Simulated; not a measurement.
# C4H7NSSi2 at 3 levels of theory: results, times and hardware

C4H7NSSi2 (SMILES C#C[SiH](C#N)S[SiH2]C) has 15 atoms, and is taken here as neutral and with spin multiplicity 1. A run at the CCSD(T)/def2-SVP level (159 basis functions) finished in 43 s, on 4 threads of an Arm Neoverse V1.

Neighbour distances include: Si–S 2.13 to 2.19 Å, Si–C 1.82 to 1.87 Å, C–N 1.17 Å, C–C 1.22 Å. Single points, run with an electronic-structure code. Hardware for each run: 4 threads of an Arm Neoverse V1.

| Method | Basis | Energy (hartree) | Correlation energy (hartree) | Wall time | Notes |
| --- | --- | --- | --- | --- | --- |
| MP2 | def2-TZVPP (379 functions) | −1186.75561 | −1.22748 | 17 s | 20 frozen orbitals |
| CCSD(T) | def2-SVP (159 functions) | −1186.04052 | −1.09942 | 43 s | 20 frozen orbitals |

No cost ratio is given, since the runs differ in settings.

Another geometry was used too. Neighbour distances include: Si–S 2.15 to 2.17 Å, Si–C 1.85 to 1.89 Å, C–N 1.15 Å, C–C 1.20 Å. Single point, run with an electronic-structure code. Settings: def2-SVP (159 functions); no search from other starts. r²SCAN-D4 took 2.5 s on 4 threads of an Arm Neoverse V1. Result: energy −1187.88954 hartree.

The CCSD(T)/def2-SVP run was launched with `dft run input.yaml --threads 4 --pin off --max-ram 7830MiB --events-out events.jsonl --progress --plain --runs-dir runs`.

Times are wall-clock times, each measured once on a host shared with other jobs, which makes it rough. The program was a development build of December 2026, and later builds may differ in speed. Unless noted, its times include a search for a lower state from other starts. The results hold for the settings shown, and need not be converged.
